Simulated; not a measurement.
# The cost of calculations on CH5GeO

CH5GeO has 8 atoms, and is taken here with a charge of +1 and with spin multiplicity 1. A run at the CCSD(T)/def2-TZVPP level (180 basis functions) needed 62 s, on 2 threads of an Arm Neoverse V1. Every run below took under five minutes.

Neighbour distances include: Ge–O 2.05 Å, C–O 1.34 Å, Ge–H 1.52 Å, O–H 0.98 Å. Single points, computed with an electronic-structure code. Settings: def2-TZVPP (180 functions). Hardware for each run: 2 threads of an Arm Neoverse V1.

| Method | Energy (hartree) | Correlation energy (hartree) | HOMO–LUMO gap (eV) | Wall time | Notes |
| --- | --- | --- | --- | --- | --- |
| PBE-D4 | −2192.51273 | – | – | 2.2 s |  |
| r²SCAN-D4 | −2192.88962 | – | – | 4.5 s |  |
| B3LYP-D4 | −2193.02619 | – | – | 2.9 s |  |
| PBE0-D4 | −2192.57218 | – | 4.96 | 3.0 s |  |
| ωB97M-V | −2192.80334 | – | – | 9.5 s |  |
| CCSD(T) | −2191.35858 | −0.67807 | – | 62 s | 11 frozen orbitals |

At the same numerical settings on the same kind of machine, r²SCAN-D4 took about 2.1 times as long as PBE-D4, ωB97M-V about 4.4 times and CCSD(T) about 29 times.

The CCSD(T) run was launched with `dft run in.yaml --threads 2 --pin off --events-out ev --progress --plain --max-ram 4352MiB`.

Each time is the wall time of a single run on a shared host, where other jobs can slow it. The times of the program are those of a development build of December 2026. Unless noted, its times include a search for a lower state from other starts. The results hold for the settings shown, and need not be converged.
